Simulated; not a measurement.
# What PBE and r²SCAN cost for RbZn4P3

The system is a crystal of composition RbZn4P3. A run at the r²SCAN level (8 atoms, 8×8×4 k mesh) finished in 2.0 min, on 1 thread of an Intel Xeon 6975P-C (Granite Rapids), building on an earlier run. Every run below took under five minutes.

Starting cell: 8 atoms, space group P4/mmm, edges of 4.025, 4.025 and 9.985 Å, angles of 90°, 20.22 Å³ per atom. Relaxation of cell and atoms, run with an electronic-structure code. Settings: plane waves to 420 eV with PAW; a 5×5×2 k mesh; no spin polarisation. PBE took 33 s on 1 thread of an Intel Xeon Platinum 8488C (Sapphire Rapids). Result: relaxed volume 21.27 Å³/atom, gap 0.14 eV.

Another cell: 8 atoms, space group P4/mmm, edges of 4.062, 4.062 and 10.082 Å, angles of 90°, 20.79 Å³ per atom. Single point with forces, stress, bands on a path, DOS, Bader charges, populations and fields on a grid, computed with an electronic-structure code. Settings: plane waves to 500 eV with PAW; an 8×8×4 k mesh; no spin polarisation; started from an earlier run. r²SCAN took 2.0 min on 1 thread of an Intel Xeon 6975P-C (Granite Rapids). Result: gap 0.56 eV, pressure −1.9 GPa, largest force 0.686 eV/Å.

The forces show that the atoms are well away from equilibrium.

The r²SCAN run was launched with `dft run input.yaml --threads 1 --pin off --max-ram 2560MiB --backend cpu --events-out ev --progress --plain --runs-dir out`.

Times are wall-clock times, each measured once on a shared host, where other jobs can slow it. The program was a development build of December 2026, and later builds may differ in speed. Gaps are read on the k mesh, which can miss the band edges. Results belong to these settings; their convergence is not shown here.
